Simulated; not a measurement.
# C2H11GaGeSi: results and run times by method

C2H11GaGeSi (SMILES [CH3][Ga]([GeH3])[CH2][SiH3]) has 16 atoms, and is taken here as neutral and with spin multiplicity 1. A run at the CCSD(T)/def2-SVP level (165 basis functions) finished in 60 s, on 2 threads of an Intel Xeon Platinum 8488C (Sapphire Rapids).

Neighbour distances include: Ga–Ge 2.44 Å, Ga–C 1.97 to 1.98 Å, Si–C 1.88 Å, Ge–H 1.54 Å. Single points, computed with an electronic-structure code. Each one ran with 2 threads of an Intel Xeon Platinum 8488C (Sapphire Rapids).
- PBE0 (def2-SVPD, 228 functions; also forces): 14 s; energy −4372.79181 hartree, HOMO–LUMO gap 5.70 eV, dipole 1.33 D
- MP2 (def2-TZVPP, 354 functions; 25 frozen orbitals): 17 s; energy −4370.71991 hartree, correlation energy −0.98517 hartree
- CCSD(T) (def2-SVP, 165 functions; 25 frozen orbitals): 60 s; energy −4369.96227 hartree, correlation energy −0.93094 hartree

No ratio to PBE0/def2-SVPD is drawn for MP2/def2-TZVPP or CCSD(T)/def2-SVP, since the runs differ in settings.

Another geometry was used too. Neighbour distances include: Ga–Ge 2.47 Å, Ga–C 2.05 Å, Si–C 1.90 Å, Ge–H 1.52 Å. Single point, run with an electronic-structure code. Settings: def2-SVP (165 functions); no search from other starts. r²SCAN-D4 took 2.9 s on 2 threads of an Intel Xeon Platinum 8488C (Sapphire Rapids). Result: energy −4373.42763 hartree, HOMO–LUMO gap 4.28 eV.

The CCSD(T)/def2-SVP run was launched with `dft run input.yaml --threads 2 --pin off --max-ram 5220MiB --events-out events.jsonl --progress --plain --runs-dir runs`.

Each time is the wall time of a single run on a shared host, where other jobs can slow it. The program was a development build of December 2026, and later builds may differ in speed. Unless noted, its times include a search for a lower state from other starts. The results hold for the settings shown, and need not be converged.
